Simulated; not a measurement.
# What PBE and CCSD(T) cost for C2H7AlFN

C2H7AlFN has 12 atoms, and is taken here as neutral and with spin multiplicity 1. A run at the CCSD(T)/def2-TZVPP level (264 basis functions) needed 2.7 min, on 4 threads of an Arm Neoverse V2. Every run below took under five minutes.

Neighbour distances include: Al–F 1.68 Å, Al–N 2.02 Å, C–N 1.26 to 1.45 Å, Al–H 1.60 Å. Single points, computed with an electronic-structure code. Hardware for each run: 4 threads of an Arm Neoverse V2.

| Method | Basis | Energy (hartree) | Correlation energy (hartree) | HOMO–LUMO gap (eV) | Dipole (D) | Wall time | Notes |
| --- | --- | --- | --- | --- | --- | --- | --- |
| PBE-D4 | def2-TZVPP (264 functions) | −477.21447 | – | 3.07 | 5.89 | 2.5 s | also forces |
| r²SCAN-D4 | def2-TZVPP (264 functions) | −477.47647 | – | 3.55 | 6.04 | 4.6 s | also forces |
| B3LYP-D4 | def2-TZVPP (264 functions) | −477.67243 | – | 4.96 | 6.09 | 4.3 s | also forces |
| PBE0-D4 | def2-TZVPP (264 functions) | −477.25285 | – | 5.39 | – | 2.7 s |  |
| ωB97X-V | def2-TZVPP (264 functions) | −477.51107 | – | 10.15 | – | 7.5 s |  |
| B2PLYP | def2-TZVPP (264 functions) | −477.33897 | – | – | – | 5.5 s | 9 frozen orbitals |
| MP2 | def2-QZVPP (508 functions) | −476.77280 | −0.95263 | – | – | 23 s | 9 frozen orbitals |
| CCSD(T) | def2-TZVPP (264 functions) | −476.76143 | −0.96027 | – | – | 2.7 min | 9 frozen orbitals |

With matching settings and hardware, r²SCAN-D4/def2-TZVPP took about 1.9 times as long as PBE-D4/def2-TZVPP, and B3LYP-D4/def2-TZVPP about 1.7 times. No ratio to PBE-D4/def2-TZVPP is drawn for the other higher levels, since the runs differ in settings.

The CCSD(T)/def2-TZVPP run was launched with `dft run in.yaml --threads 4 --pin off --events-out ev --progress --plain --max-ram 10444MiB`.

Times are wall-clock times, each measured once on a shared host, where other jobs can slow it. The times of the program are those of a development build of December 2026. Unless noted, its times include a search for a lower state from other starts. Results belong to these settings; their convergence is not shown here.
